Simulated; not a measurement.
# YMnO3: results and run times by method

The system is a crystal of composition YMnO3. A run at the r²SCAN level (5 atoms, 8×8×8 k mesh) finished in 29 s, on 1 thread of an Arm Neoverse V1. Every run below took under a minute.

Cell: 5 atoms, space group Pm-3m, edges of 3.804 Å, angles of 90°, 11.01 Å³ per atom. Single points with forces, stress and populations, run with an electronic-structure code. Settings: an 8×8×8 k mesh; spin-polarised. Each one ran with 1 thread of an Arm Neoverse V1.

| Method | Basis | Gap (eV) | Pressure (GPa) | Net moment (μB) | Wall time | Notes |
| --- | --- | --- | --- | --- | --- | --- |
| PBE | PAW, 420 eV | none | 0.0 | 3.32 | 58 s | also bands on a path, DOS, Bader charges and fields on a grid |
| r²SCAN | PAW, 500 eV | none | 0.6 | 3.86 | 29 s |  |

No ratio is drawn from the two times, since the runs differ in settings.

The r²SCAN run was launched with `dft run input.yaml --threads 1 --pin off --max-ram 2560MiB --backend cpu --events-out ev --progress --plain --runs-dir out`.

Each time is the wall time of a single run on a shared host, where other jobs can slow it. The program was a development build of December 2026, and later builds may differ in speed. With spin, its times can include a search for a lower state. Some runs may not have reached the lowest state. The results hold for the settings shown, and need not be converged.
